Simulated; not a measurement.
# How long does PBE0 take for CHF3Mo?

CHF3Mo has 6 atoms, and is taken here with a charge of −1 and with spin multiplicity 2. A run at the PBE0-D4/def2-TZVPD level (206 basis functions) took 12 s, on 4 threads of an Arm Neoverse V2, building on an earlier run. Every run below took under a minute.

Neighbour distances: Mo–F 1.86 Å, Mo–C 1.72 Å, C–H 1.10 Å. Single points, computed with an electronic-structure code. Settings: def2-TZVPD (206 functions); unrestricted; no search from other starts; core potential; started from an earlier run. Each run used 4 threads of an Arm Neoverse V2.

| Method | Energy (hartree) | Wall time |
| --- | --- | --- |
| PBE-D4 | −406.43454 | 10 s |
| r²SCAN-D4 | −406.61934 | 23 s |
| PBE0-D4 | −406.37179 | 12 s |

No ratio to PBE-D4 is drawn for r²SCAN-D4 or PBE0-D4, because of a start from an earlier run. The highest filled level lies above zero in at least one run, where the extra charge is then held only by the finite basis.

The PBE0-D4 run was launched with `dft run in.yaml --threads 4 --pin off --events-out ev --progress --plain --max-ram 3916MiB`.

Each time is the wall time of a single run on a shared host, where other jobs can slow it. The times of the program are those of a development build of December 2026. The results hold for the settings shown, and need not be converged.
